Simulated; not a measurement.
# Timings for CH5FOSi: r²SCAN, CCSD(T) and more

CH5FOSi (SMILES C[Si]([OH2+])F) has 9 atoms, and is taken here with a charge of +1 and with spin multiplicity 2. A run at the CCSD(T)/def2-SVP level (85 basis functions) finished in 21 s, on 2 threads of an Intel Xeon at 2.5 GHz (Skylake/Cascade Lake).

Neighbour distances include: Si–F 1.61 Å, Si–O 1.91 Å, Si–C 1.86 Å, O–H 0.98 Å. Single points, computed with an electronic-structure code. Settings: unrestricted. Each run used 2 threads of an Intel Xeon at 2.5 GHz (Skylake/Cascade Lake).
- PBE0 (def2-TZVPD, 205 functions; also forces): 13 s; energy −505.20277 hartree
- MP2 (def2-TZVPP, 205 functions; 8 frozen orbitals): 9.6 s; energy −504.68813 hartree, correlation energy −0.76094 hartree
- CCSD(T) (def2-SVP, 85 functions; 8 frozen orbitals): 21 s; energy −504.18858 hartree, correlation energy −0.64015 hartree

No ratio to PBE0/def2-TZVPD is drawn for MP2/def2-TZVPP or CCSD(T)/def2-SVP, since the runs differ in settings.

Another geometry was used too. Neighbour distances include: Si–F 1.60 Å, Si–O 1.91 Å, Si–C 1.88 Å, O–H 0.97 to 0.98 Å. Single point, computed with an electronic-structure code. Settings: def2-SVP (85 functions); unrestricted; no search from other starts. r²SCAN-D4 took 6.7 s on 2 threads of an Intel Xeon at 2.5 GHz (Skylake/Cascade Lake). Result: energy −505.04811 hartree.

The CCSD(T)/def2-SVP run was launched with `dft run input.yaml --threads 2 --pin off --max-ram 4350MiB --events-out events.jsonl --progress --plain --runs-dir runs`.

Times are wall-clock times, each measured once on a shared host, where other jobs can slow it. The program was a development build of December 2026, and later builds may differ in speed. Unless noted, its times include a search for a lower state from other starts. The results hold for the settings shown, and need not be converged.
